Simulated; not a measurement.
# GaGeSiHF at 2 levels of theory: results, times and hardware

GaGeSiHF (SMILES F[Si+]=[GeH][Ga]) has 5 atoms, and is taken here with a charge of +1 and with spin multiplicity 3, which need not be its ground state. A run at the CCSD(T)/def2-SVP level (101 basis functions) took 2.6 min, on 1 thread of an AMD EPYC (Zen 3).

Neighbour distances: Ga–Ge 2.87 Å, Ge–Si 2.45 Å, Si–F 1.60 Å, Ge–H 1.57 Å. Single points, computed with an electronic-structure code. Settings: unrestricted. Hardware for each run: 1 thread of an AMD EPYC (Zen 3).

| Method | Basis | Energy (hartree) | Correlation energy (hartree) | Wall time | Notes |
| --- | --- | --- | --- | --- | --- |
| MP2 | def2-TZVPP (183 functions) | −4388.14576 | −0.73973 | 69 s | 24 frozen orbitals |
| CCSD(T) | def2-SVP (101 functions) | −4387.32840 | −0.67525 | 2.6 min | 24 frozen orbitals |

No ratio is drawn from the two times, since the runs differ in settings.

The CCSD(T)/def2-SVP run was launched with `dft run input.yaml --threads 1 --pin off --max-ram 2610MiB --events-out events.jsonl --progress --plain --runs-dir runs`.

Times are wall-clock times, each measured once on a host shared with other jobs, which makes it rough. The times of the program are those of a development build of December 2026. Unless noted, its times include a search for a lower state from other starts. Results belong to these settings; their convergence is not shown here.
